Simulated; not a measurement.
# BNH4OF2: results and run times by method

BNH4OF2 has 9 atoms, and is taken here as neutral and with spin multiplicity 1. A geometry optimisation at the PBE0/def2-SVP level (90 basis functions) took 45 s, on 2 threads of an Arm Neoverse V1.

Neighbour distances at the start include: B–F 1.33 Å, B–O 1.35 Å, B–N 1.49 Å, F–H 0.92 Å. No bond of normal length joins BNH3OF and HF, which come within 2.25 Å. Geometry optimisation, run with an electronic-structure code. Settings: def2-SVP (90 functions). PBE0 took 45 s on 2 threads of an Arm Neoverse V1. Result: energy −356.44638 hartree, dipole 3.29 D.

Neighbour distances at the start include: B–F 1.36 Å, B–O 1.40 Å, B–N 1.41 Å, F–H 0.93 Å. No bond of normal length joins BNH3OF and HF, which come within 2.21 Å. Geometry optimisation, run with an electronic-structure code. Settings: def2-SVPD (141 functions). PBE-D4 took 34 s on 4 threads of an Arm Neoverse V1. Result: energy −356.48434 hartree, dipole 6.25 D.

The PBE0/def2-SVP run was launched with `dft run input.yaml --threads 2 --pin off --max-ram 3072MiB --backend cpu --events-out ev --progress --plain --runs-dir out`.

Times are wall-clock times, each measured once on a shared host, where other jobs can slow it. The times of the program are those of a development build of December 2026. Unless noted, its times include a search for a lower state from other starts. The results hold for the settings shown, and need not be converged.
